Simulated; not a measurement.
# Si71N95Cl: results and run times by method

The system is a supercell of composition Si71N95Cl. A run at the r²SCAN level (167 atoms, 1×1×1 k mesh) finished in 26 s, on 8 threads of an Intel Xeon 6975P-C (Granite Rapids).

Cell: 167 atoms, edges of 13.273, 13.273 and 11.705 Å, angles of 90°, 90° and 120°, 10.69 Å³ per atom. Single points with forces, run with an electronic-structure code. Settings: a 1×1×1 k mesh; no spin polarisation.

| Method | Basis | Gap (eV) | Largest force (eV/Å) | Wall time | Hardware | Notes |
| --- | --- | --- | --- | --- | --- | --- |
| PBE | PAW (an earlier set), 420 eV | 0.03 | 0.012 | 5.1 s | 8 threads, Intel Xeon 6975P-C (Granite Rapids) | started from an earlier run |
| r²SCAN | PAW (an earlier set), 500 eV | 0.04 | 0.329 | 26 s | 8 threads, Intel Xeon 6975P-C (Granite Rapids) |  |
| r²SCAN | PAW (an earlier set), 500 eV | 0.04 | 0.329 | 4.2 s | 1 × NVIDIA H100 + 4 threads, AMD EPYC 7R13 (Zen 3) |  |

No ratio to PBE is drawn for r²SCAN (CPU) or r²SCAN (GPU), since the runs differ in hardware or settings.

The r²SCAN (CPU) run was launched with `dft run input.yaml --threads 8 --pin off --max-ram 19783MiB --backend cpu --events-out ev --progress --plain --runs-dir out`.

Each time is the wall time of a single run on a shared host, where other jobs can slow it. Other jobs may have used the GPU too. The times of the program are those of a development build of December 2026. Gaps lie between the cell's highest filled and lowest empty level on the k mesh. Results belong to these settings; their convergence is not shown here.
